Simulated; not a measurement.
# The cost of calculations on VNH4SO2

VNH4SO2 (SMILES [NH2][V]([OH])([OH])=[S]) has 9 atoms, and is taken here as neutral and with spin multiplicity 1. A run at the CCSD(T)/def2-TZVPP level (255 basis functions) took 85 s, on 4 threads of an Intel Xeon 6975P-C (Granite Rapids).

Neighbour distances include: V–S 2.00 Å, V–O 1.76 Å, V–N 1.82 Å, O–H 0.96 Å. Single points, computed with an electronic-structure code. Hardware for each run: 4 threads of an Intel Xeon 6975P-C (Granite Rapids).

| Method | Basis | Energy (hartree) | Correlation energy (hartree) | HOMO–LUMO gap (eV) | Dipole (D) | Wall time | Notes |
| --- | --- | --- | --- | --- | --- | --- | --- |
| LDA | def2-TZVPP (255 functions) | −1545.08228 | – | 2.90 | – | 1.0 s |  |
| revPBE-D4 | def2-TZVPP (255 functions) | −1549.88229 | – | 2.91 | – | 1.5 s |  |
| B97M-V | def2-TZVPP (255 functions) | −1549.68365 | – | 3.28 | – | 4.7 s |  |
| r²SCAN-D4 | def2-TZVPP (255 functions) | −1549.93676 | – | 3.21 | 1.13 | 3.7 s | also forces |
| CAM-B3LYP-D4 | def2-TZVPP (255 functions) | −1550.02784 | – | 7.51 | – | 2.8 s |  |
| HSE06-D4 | def2-TZVPP (255 functions) | −1549.45902 | – | 4.30 | – | 2.8 s |  |
| PBE0-D4 | def2-TZVPP (255 functions) | −1549.48366 | – | 5.08 | – | 2.5 s |  |
| PBE-QIDH | def2-TZVPP (255 functions) | −1549.26329 | – | – | – | 5.5 s | 13 frozen orbitals |
| MP2 | def2-QZVPP (454 functions) | −1548.71111 | −1.65394 | – | – | 42 s | 13 frozen orbitals |
| RPA@PBE | def2-TZVPP (255 functions) | −1549.14097 | −2.23919 | – | – | 6.0 s | 13 frozen orbitals |
| CCSD(T) | def2-TZVPP (255 functions) | −1548.58728 | −1.56839 | – | – | 85 s | 13 frozen orbitals |

At the same numerical settings on the same kind of machine, PBE-QIDH/def2-TZVPP took about 5.5 times as long as LDA/def2-TZVPP, RPA@PBE/def2-TZVPP about 6.0 times and CCSD(T)/def2-TZVPP about 85 times. No ratio to LDA/def2-TZVPP is drawn for r²SCAN-D4/def2-TZVPP or MP2/def2-QZVPP, since the runs differ in settings.

The CCSD(T)/def2-TZVPP run was launched with `dft run in.yaml --threads 4 --pin off --events-out ev --progress --plain --max-ram 10444MiB`.

Times are wall-clock times, each measured once on a host shared with other jobs, which makes it rough. The times of the program are those of a development build of December 2026. Unless noted, its times include a search for a lower state from other starts. Results belong to these settings; their convergence is not shown here.
